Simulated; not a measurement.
# Ti23O47F: results and run times by method

The system is a supercell of composition Ti23O47F with a charge of −1 per cell. A run at the HSE06 level (71 atoms, 1×1×1 shifted k mesh) took 16 s, on one NVIDIA GB200 GPU and 8 threads of an Arm Neoverse V2. Every run below took under a minute.

Cell: 71 atoms, edges of 9.183, 9.183 and 8.817 Å, angles of 90°, 10.47 Å³ per atom. Single point with forces, populations and analysis of states, computed with an electronic-structure code. Settings: plane waves to 420 eV with PAW; a 1×1×1 shifted k mesh; no spin polarisation; symmetry off. HSE06 took 16 s on one NVIDIA GB200 GPU and 8 threads of an Arm Neoverse V2. Result: gap 0.54 eV, largest force 0.471 eV/Å.

At one k point in this cell, the results of HSE06 may be off.

Starting cell: 71 atoms, edges of 9.183, 9.183 and 8.817 Å, angles of 90°, 10.47 Å³ per atom. Its atoms' positions may differ from those above. Relaxation of the atoms, computed with an electronic-structure code. Further output: populations. Settings: plane waves to 420 eV with PAW; a 1×1×1 shifted k mesh; no spin polarisation; symmetry off. PBEsol took 7.4 s on one NVIDIA GB200 GPU and 8 threads of an Arm Neoverse V2. Result: gap 0.31 eV.

The HSE06 run was launched with `dft run in.yaml --threads 8 --pin off --max-ram 118750MiB --runs-dir r --events-out ev --progress --plain --backend cuda --devices 0, --max-vram 170GiB`.

Times are wall-clock times, each measured once on a host shared with other jobs, which makes it rough. Other jobs may have used the GPU too. The program was a development build of December 2026, and later builds may differ in speed. Gaps lie between the cell's highest filled and lowest empty level on the k mesh. The 1×1×1 mesh is coarse, and a denser one would cost more. The results hold for the settings shown, and need not be converged.
